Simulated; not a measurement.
# C2H7ClMg at 12 levels of theory: results, times and hardware

C2H7ClMg has 11 atoms, and is taken here as neutral and with spin multiplicity 1. A run at the CCSD(T)/def2-TZVPP level (234 basis functions) finished in 80 s, on 4 threads of a virtual AMD Turin. Every run below took under five minutes.

Neighbour distances include: Mg–Cl 2.18 Å, Mg–C 2.17 to 2.42 Å, C–C 1.53 Å, Mg–H 1.75 to 1.88 Å. The geometry comes from a search for a transition state. Single points, run with an electronic-structure code. Each one ran with 4 threads of a virtual AMD Turin.

| Method | Basis | Energy (hartree) | Correlation energy (hartree) | HOMO–LUMO gap (eV) | Wall time | Notes |
| --- | --- | --- | --- | --- | --- | --- |
| LDA | def2-TZVPP (234 functions) | −737.52444 | – | – | 1.1 s |  |
| PBE-D4 | def2-TZVPP (234 functions) | −740.31706 | – | – | 1.4 s |  |
| B97M-V | def2-TZVPP (234 functions) | −740.58680 | – | – | 4.8 s |  |
| r²SCAN-D4 | def2-TZVPP (234 functions) | −740.64133 | – | – | 2.6 s |  |
| HF | STO-3G (35 functions) | −730.54688 | – | – | 0.20 s |  |
| B3LYP-D4 | def2-TZVPP (234 functions) | −740.80055 | – | – | 2.0 s |  |
| PBE0-D4 | def2-TZVPP (234 functions) | −740.38888 | – | 5.67 | 2.3 s |  |
| ωB97M-V | def2-TZVPP (234 functions) | −740.64414 | – | – | 5.5 s |  |
| PBE-QIDH | def2-TZVPP (234 functions) | −740.25526 | – | – | 3.6 s | 8 frozen orbitals |
| MP2 | def2-QZVPP (457 functions) | −739.84495 | −0.88043 | – | 14 s | 8 frozen orbitals |
| RPA@PBE | def2-TZVPP (234 functions) | −740.21656 | −1.31724 | – | 3.3 s | 8 frozen orbitals |
| CCSD(T) | def2-TZVPP (234 functions) | −739.81291 | −0.87492 | – | 80 s | 8 frozen orbitals |

On like hardware and at like settings, PBE-QIDH/def2-TZVPP took about 2.6 times as long as PBE-D4/def2-TZVPP, RPA@PBE/def2-TZVPP about 2.3 times and CCSD(T)/def2-TZVPP about 57 times. No ratio to PBE-D4/def2-TZVPP is drawn for MP2/def2-QZVPP, since the runs differ in settings.

The CCSD(T)/def2-TZVPP run was launched with `dft run in.yaml --threads 4 --pin off --events-out ev --progress --plain --max-ram 9574MiB`.

Each time is the wall time of a single run on a host shared with other jobs, which makes it rough. The times of the program are those of a development build of December 2026. Unless noted, its times include a search for a lower state from other starts. The results hold for the settings shown, and need not be converged.
